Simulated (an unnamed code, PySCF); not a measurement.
# C5H7FO3 at 5 levels of theory: results, times and hardware

C5H7FO3 (SMILES CCC1OC(=O)OC1F) has 16 atoms, and is taken here as neutral and with spin multiplicity 1. A run at the CCSD(T)/def2-SVP level (161 basis functions) needed 79 s in the unnamed code, on 4 threads of an Arm Neoverse V1.

Neighbour distances: C–F 1.37 Å, C–O 1.19 to 1.44 Å, C–C 1.51 to 1.53 Å, C–H 1.10 to 1.11 Å. Single points, run with the unnamed code. Each one ran with 4 threads of an Arm Neoverse V1.

| Method | Basis | Energy (hartree) | Correlation energy (hartree) | HOMO–LUMO gap (eV) | Dipole (D) | Wall time | Notes |
| --- | --- | --- | --- | --- | --- | --- | --- |
| PBE0 | def2-SVPD (248 functions) | −519.37555 | – | 9.19 | 5.33 | 9.6 s | also forces |
| MP2 | def2-TZVPP (377 functions) | −519.43883 | −1.75731 | – | – | 13 s | 9 frozen orbitals |
| CCSD(T) | def2-SVP (161 functions) | −518.56055 | −1.49296 | – | – | 79 s | 9 frozen orbitals |

No ratio to PBE0/def2-SVPD is drawn for MP2/def2-TZVPP or CCSD(T)/def2-SVP, since the runs differ in settings.

Another geometry was used too. Neighbour distances: C–F 1.37 Å, C–O 1.18 to 1.42 Å, C–C 1.52 to 1.55 Å, C–H 1.09 to 1.10 Å. NMR calculations with field gradients, computed with PySCF 2.14.0 (with in-house routines). Settings: density fitting.

| Method | Basis | Mean C shielding (ppm) | Mean H shielding (ppm) | HOMO–LUMO gap (eV) | Notes |
| --- | --- | --- | --- | --- | --- |
| BP86 | def2-SVPD (248 functions) | 116.2 | 29.21 | 6.69 |  |
| PBE0 | pcSseg-1 (188 functions) | 108.1 | 29.15 | 9.59 | also fields on a grid |

Neighbour distances: C–F 1.37 Å, C–O 1.18 to 1.42 Å, C–C 1.52 to 1.55 Å, C–H 1.09 to 1.10 Å. Single point, computed with the unnamed code. Settings: def2-SVP (161 functions); no search from other starts. r²SCAN-D4 took 2.7 s on 4 threads of an Arm Neoverse V1. Result: energy −519.62962 hartree.

The CCSD(T)/def2-SVP run was launched with `dft run input.yaml --threads 4 --pin off --max-ram 7830MiB --events-out events.jsonl --progress --plain --runs-dir runs`.

Each time is the wall time of a single run on a shared host, where other jobs can slow it. The unnamed code was a development build of December 2026, and later builds may differ in speed. Unless noted, its times include a search for a lower state from other starts. The results hold for the settings shown, and need not be converged.
